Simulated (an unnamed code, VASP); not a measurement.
# Ni4 at 2 levels of theory: results, times and hardware

The system is a slab of composition Ni4. A run at the r²SCAN level (4 atoms, 15×15×1 k mesh) finished in 14 min in VASP, with 1 MPI rank on an Intel Xeon.

Starting cell: 4 atoms, edges of 2.488, 2.488 and 20.278 Å, angles of 90°. Relaxation of the atoms, run with the unnamed code. Further output: populations and fields on a grid. Settings: plane waves to 420 eV with PAW; a 14×14×1 k mesh; spin-polarised; started from an earlier run; PBE. Result: no gap, net moment 2.74 μB.

Another structure of this composition: 4 atoms, edges of 2.460, 2.460 and 16.971 Å, angles of 90°, 90° and 120°. Single point with forces, stress, populations and fields on a grid, run with VASP 6.6.1. Settings: plane waves to 580 eV with PAW (Ni); a 15×15×1 k mesh; spin-polarised. r²SCAN took 14 min with 1 MPI rank on an Intel Xeon. Result: no gap, net moment 2.97 μB.

The time of r²SCAN includes a first step with PBE, which took 3.7 min.

Each step of the r²SCAN run was launched with `mpirun -np 1 vasp_std > vasp.out`.

Each time is the wall time of a single run on a host shared with other jobs, which makes it rough. Results belong to these settings; their convergence is not shown here.
